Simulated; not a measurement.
In9P8 at 5 levels of theory: results, times and hardware

In9P8 has 17 atoms, and is taken here with a charge of +1 and with spin multiplicity 1. A run at the RPA@PBE/def2-SVP level (378 basis functions) finished in 13 s, on one NVIDIA H100 GPU and 2 threads of an AMD EPYC 7R13 (Zen 3), building on an earlier run. Every run below took under a minute.

Neighbour distances: In–In 3.20 to 3.43 Å, In–P 2.58 to 3.05 Å, P–P 2.19 to 2.32 Å. Single points, run with an electronic-structure code. Settings: no search from other starts; core potential; started from an earlier run. Hardware for each run: one NVIDIA H100 GPU and 2 threads of an AMD EPYC 7R13 (Zen 3).

Method     Basis                      Energy (hartree)  Correlation energy (hartree)  HOMO–LUMO gap (eV)  Wall time  Notes
PBE-D4     def2-SVP (378 functions)   −4440.40670       –                             1.09                5.5 s
r²SCAN-D4  def2-TZVP (746 functions)  −4442.94199       –                             1.23                9.5 s      density fitting
PBE0-D4    def2-SVP (378 functions)   −4440.56393       –                             2.21                13 s
MP2        def2-SVP (378 functions)   −4429.78923       −1.70112                      –                   8.5 s      76 frozen orbitals
RPA@PBE    def2-SVP (378 functions)   −4430.60688       −2.75274                      –                   13 s       76 frozen orbitals

No ratio to PBE-D4/def2-SVP is drawn for the higher levels, because of different settings or a start from an earlier run.

The RPA@PBE/def2-SVP run was launched with:
    dft run in.yaml --threads 2 --pin off --events-out ev --progress --plain --max-ram 32768MiB --backend cuda --devices 0, --max-vram 18GiB

Each time is the wall time of a single run on a host shared with other jobs, which makes it rough. Other jobs may have used the GPU too. The times of the program are those of a development build of December 2026. Results belong to these settings; their convergence is not shown here.
